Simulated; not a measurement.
# CH5BOZn: results and run times by method

CH5BOZn (SMILES BC[O][ZnH]) has 9 atoms, and is taken here as neutral and with spin multiplicity 1. A geometry optimisation at the B3LYP/def2-SVP level (98 basis functions) needed 47 s, on 2 threads of an Arm Neoverse V1.

Neighbour distances at the start include: Zn–O 2.16 Å, C–O 1.37 Å, B–C 1.53 Å, Zn–H 1.02 Å. Geometry optimisations, run with an electronic-structure code. Settings: def2-SVP (98 functions).

| Method | Energy (hartree) | Dipole (D) | Wall time | Hardware |
| --- | --- | --- | --- | --- |
| PBE-D4 | −1919.74472 | 0.95 | 57 s | 4 threads, Intel Xeon Platinum 8259CL (Cascade Lake) |
| B3LYP | −1920.23315 | 0.57 | 47 s | 2 threads, Arm Neoverse V1 |

No cost ratio is given, since the runs differ in hardware and settings.

The B3LYP run was launched with `dft run input.yaml --threads 2 --pin off --max-ram 3072MiB --backend cpu --events-out ev --progress --plain --runs-dir out`.

Each time is the wall time of a single run on a shared host, where other jobs can slow it. The times of the program are those of a development build of December 2026. Unless noted, its times include a search for a lower state from other starts. Results belong to these settings; their convergence is not shown here.
